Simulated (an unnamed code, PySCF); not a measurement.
# How long does PBE0 take for C4H9BO3?

C4H9BO3 (SMILES COC1CCOBO1) has 17 atoms, and is taken here as neutral and with spin multiplicity 1. An NMR calculation at the PBE0/pcSseg-1 level (181 basis functions) took 25 s in PySCF, on 1 thread of an Arm Neoverse V2.

Neighbour distances include: C–O 1.39 to 1.41 Å, B–O 1.35 to 1.37 Å, C–C 1.52 Å, C–H 1.10 to 1.11 Å. NMR calculations, computed with PySCF 2.14.0 (with in-house routines). Settings: pcSseg-1 (181 functions); density fitting. Each run used 1 thread of an Arm Neoverse V2.

| Method | Mean C shielding (ppm) | Mean H shielding (ppm) | HOMO–LUMO gap (eV) | Wall time | Notes |
| --- | --- | --- | --- | --- | --- |
| KT3 | 121.4 | 27.90 | 6.61 | 34 s |  |
| PBE0 | 123.9 | 27.79 | 8.87 | 25 s | continuum solvent, chloroform |

No cost ratio is given, since the runs differ in settings.

Another geometry was used too. Neighbour distances include: C–O 1.40 to 1.41 Å, B–O 1.34 to 1.36 Å, C–C 1.53 Å, C–H 1.09 to 1.11 Å. Single point, run with the unnamed code. Settings: def2-SVP (157 functions); no search from other starts. r²SCAN-D4 result: energy −407.91782 hartree.

The r²SCAN-D4/def2-SVP run was launched with `dft run input.yaml --threads 4 --pin off --max-ram 7830MiB --events-out events.jsonl --progress --plain --runs-dir runs`.

Times are wall-clock times, each measured once on a host shared with other jobs, which makes it rough. Results belong to these settings; their convergence is not shown here.
